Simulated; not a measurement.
# The cost of calculations on C6H7N3

C6H7N3 (SMILES Cc1ncn(C)c1C#N) has 16 atoms, and is taken here as neutral and with spin multiplicity 1. A run at the CCSD(T)/def2-SVP level (161 basis functions) needed 71 s, on 4 threads of an Arm Neoverse V1. Every run below took under five minutes.

Neighbour distances: C–N 1.17 to 1.45 Å, C–C 1.40 to 1.49 Å, C–H 1.09 to 1.10 Å. Single points, computed with an electronic-structure code. Each run used 4 threads of an Arm Neoverse V1.
- MP2 (def2-TZVPP, 377 functions; 9 frozen orbitals): 16 s; energy −396.31672 hartree, correlation energy −1.55478 hartree
- CCSD(T) (def2-SVP, 161 functions; 9 frozen orbitals): 71 s; energy −395.69791 hartree, correlation energy −1.37637 hartree

No cost ratio is given, since the runs differ in settings.

Another geometry was used too. Neighbour distances: C–N 1.15 to 1.43 Å, C–C 1.39 to 1.48 Å, C–H 1.07 to 1.09 Å. Single point, computed with an electronic-structure code. Settings: def2-SVP (161 functions); no search from other starts. r²SCAN-D4 took 2.6 s on 4 threads of an Arm Neoverse V1. Result: energy −396.57679 hartree.

The CCSD(T)/def2-SVP run was launched with `dft run input.yaml --threads 4 --pin off --max-ram 7830MiB --events-out events.jsonl --progress --plain --runs-dir runs`.

Times are wall-clock times, each measured once on a host shared with other jobs, which makes it rough. The program was a development build of December 2026, and later builds may differ in speed. Unless noted, its times include a search for a lower state from other starts. Results belong to these settings; their convergence is not shown here.
